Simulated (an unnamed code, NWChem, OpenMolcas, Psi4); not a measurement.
# The cost of calculations on SiNH3OCl

SiNH3OCl (SMILES [NH][SiH](O)Cl) has 7 atoms, and is taken here as neutral and with spin multiplicity 2. A run at the CCSD(T)/def2-SVP level (79 basis functions) needed 57 s in the unnamed code, on 1 thread of an Arm Neoverse V1.

Neighbour distances include: Si–Cl 2.06 Å, Si–O 1.62 Å, Si–N 1.74 Å, Si–H 1.47 Å. Single points, computed with the unnamed code. Settings: def2-SVP (79 functions); unrestricted. Hardware for each run: 1 thread of an Arm Neoverse V1.

| Method | Energy (hartree) | Correlation energy (hartree) | Wall time | Notes |
| --- | --- | --- | --- | --- |
| PBE | −880.68798 | – | 11 s |  |
| SVWN5 | −877.53510 | – | 5.1 s |  |
| r²SCAN | −881.06052 | – | 26 s |  |
| HF | −879.22719 | – | 5.1 s |  |
| B3LYP | −881.20841 | – | 15 s |  |
| HSE06 | −880.74204 | – | 16 s |  |
| PBE0 | −880.76212 | – | 15 s |  |
| PBE-QIDH | −880.51477 | – | 15 s | 12 frozen orbitals |
| MP2 | −879.76824 | −0.54105 | 4.2 s | 12 frozen orbitals |
| RPA@PBE | −880.06634 | −0.88372 | 20 s | 12 frozen orbitals |
| CCSD(T) | −879.82126 | −0.59407 | 57 s | 12 frozen orbitals |

No ratio to PBE is drawn for the higher levels, because of different settings or searches for a lower state. MP2 gives 91 % of the correlation energy of CCSD(T).

The geometry is the same as above. Single points, computed with Psi4 1.11. Settings: def2-SVP (79 functions); unrestricted.

| Method | Energy (hartree) | Correlation energy (hartree) | Dipole (D) | Hardware | Notes |
| --- | --- | --- | --- | --- | --- |
| PBE | −880.68798 | – | 0.81 | 1 thread, AMD EPYC 9R45 (Zen 5) |  |
| M06-L | −881.16723 | – | 1.05 | 1 thread, AMD EPYC 9R45 (Zen 5) |  |
| HF | −879.22719 | – | 1.28 | 1 thread, AMD EPYC 7R43 (Zen 3) | also forces |
| PBE0 | −880.76212 | – | 1.04 | 1 thread, AMD EPYC 9R45 (Zen 5) |  |
| B2PLYP | −880.78192 | – | – | 1 thread, Intel Xeon Platinum 8259CL (Cascade Lake) | 12 frozen orbitals; density fitting for correlation |
| MP2 | −879.76824 | −0.54105 | – | 1 thread, AMD EPYC 7R43 (Zen 3) | 12 frozen orbitals |
| MP3 | −879.80117 | −0.57398 | – | 1 thread, Intel Xeon Platinum 8259CL (Cascade Lake) | 12 frozen orbitals |
| CCSD(T) | −879.82126 | −0.59407 | – | 1 thread, Intel Xeon Platinum 8581C (Emerald Rapids) | 12 frozen orbitals |

MP2 gives 91 % of the correlation energy of CCSD(T).

The geometry is the same as above. Single points, run with OpenMolcas 26.06. Settings: def2-SVP (79 functions). Each run used 1 thread of an AMD EPYC 7R43 (Zen 3).

| Method | Energy (hartree) | Dipole (D) | Notes |
| --- | --- | --- | --- |
| PBE | −880.68798 | 0.81 | unrestricted; also forces |
| r²SCAN | −881.06050 | 0.99 | unrestricted |
| HF | −879.22719 | 1.28 | unrestricted; also forces |
| B3LYP | −881.20841 | 0.96 | unrestricted; also forces |
| CCSD(T) | −879.82123 | – | 12 frozen orbitals; restricted open-shell |

At the same numerical settings on the same kind of machine, B3LYP took about as long as PBE. No ratio to PBE is drawn for r²SCAN or CCSD(T), since the runs differ in settings.

The geometry is the same as above. Single points with forces, run with NWChem 7.3.0. Settings: unrestricted. Each run used 1 thread of an Intel Xeon at 2.3 GHz.

| Method | Basis | Energy (hartree) | Correlation energy (hartree) | Dipole (D) | Notes |
| --- | --- | --- | --- | --- | --- |
| SVWN5 | def2-SVP (79 functions) | −877.53510 | – | 0.73 |  |
| HF | def2-SVP (79 functions) | −879.22719 | – | – |  |
| B3LYP | 6-31G* (74 functions) | −881.50751 | – | 1.19 | Cartesian functions |
| MP2 | def2-SVP (79 functions) | −879.76824 | −0.54105 | – | 12 frozen orbitals |

No ratio to SVWN5/def2-SVP is drawn for B3LYP/6-31G* or MP2/def2-SVP, since the runs differ in settings.

The CCSD(T)/def2-SVP (unnamed code) run was launched with `dft run input.yaml --threads 1 --pin off --max-ram 3480MiB --events-out events.jsonl --progress --plain --runs-dir runs`.

Each time is the wall time of a single run on a host shared with other jobs, which makes it rough. The unnamed code was a development build of December 2026, and later builds may differ in speed. Unless noted, its times include a search for a lower state from other starts. Results belong to these settings; their convergence is not shown here.
